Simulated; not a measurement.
# The cost of calculations on ZnIn63P63

The system is a supercell of composition ZnIn63P63 with a charge of +2 per cell. A run at the HSE06 level (127 atoms, 1×1×1 shifted k mesh) finished in 3.5 min, on one NVIDIA H100 GPU and 4 threads of an AMD EPYC 7R13 (Zen 3).

Cell: 127 atoms, edges of 16.711 Å, angles of 60°, 25.98 Å³ per atom. Single points with forces, computed with an electronic-structure code. Settings: a 1×1×1 shifted k mesh; no spin polarisation. Each one ran with one NVIDIA H100 GPU and 4 threads of an AMD EPYC 7R13 (Zen 3).
- r²SCAN (plane waves to 500 eV with PAW (an earlier set)): 11 s; no gap, largest force 0.090 eV/Å
- HSE06 (plane waves to 420 eV with PAW (an earlier set)): 3.5 min; largest force 0.186 eV/Å

No cost ratio is given, since the runs differ in settings. At one k point in this cell, the results of HSE06 may be off.

Times are wall-clock times, each measured once on a shared host, where other jobs can slow it. Other jobs may have used the GPU too. The times of the program are those of a development build of December 2026. The 1×1×1 mesh is coarse, and a denser one would cost more. The results hold for the settings shown, and need not be converged.
